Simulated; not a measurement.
What r²SCAN and HSE06 cost for FeSi54

The system is a supercell of composition FeSi54 with a charge of +1 per cell. A run at the HSE06 level (55 atoms, 1×1×1 shifted k mesh) took 86 s, on one NVIDIA H100 GPU and 4 threads of an AMD EPYC 7R13 (Zen 3), building on an earlier run.

Cell: 55 atoms, edges of 11.603 Å, angles of 60°, 20.08 Å³ per atom. Single points with forces, computed with an electronic-structure code. Settings: spin-polarised; total moment held. Hardware for each run: one NVIDIA H100 GPU and 4 threads of an AMD EPYC 7R13 (Zen 3).

Method  Basis                         k mesh         Gap (eV)  Largest force (eV/Å)  Net moment (μB)  Wall time  Notes
r²SCAN  PAW (an earlier set), 500 eV  2×2×2 shifted  none      0.188                 1.00             21 s
HSE06   PAW (an earlier set), 420 eV  1×1×1 shifted  –         0.350                 –                86 s       started from an earlier run; also populations, field gradients and analysis of states

No cost ratio is given, since the runs differ in settings. At one k point in this cell, the results of HSE06 may be off.

Times are wall-clock times, each measured once on a shared host, where other jobs can slow it. Other jobs may have used the GPU too. The times of the program are those of a development build of December 2026. With spin, its times can include a search for a lower state. Some runs may not have reached the lowest state. The results hold for the settings shown, and need not be converged.
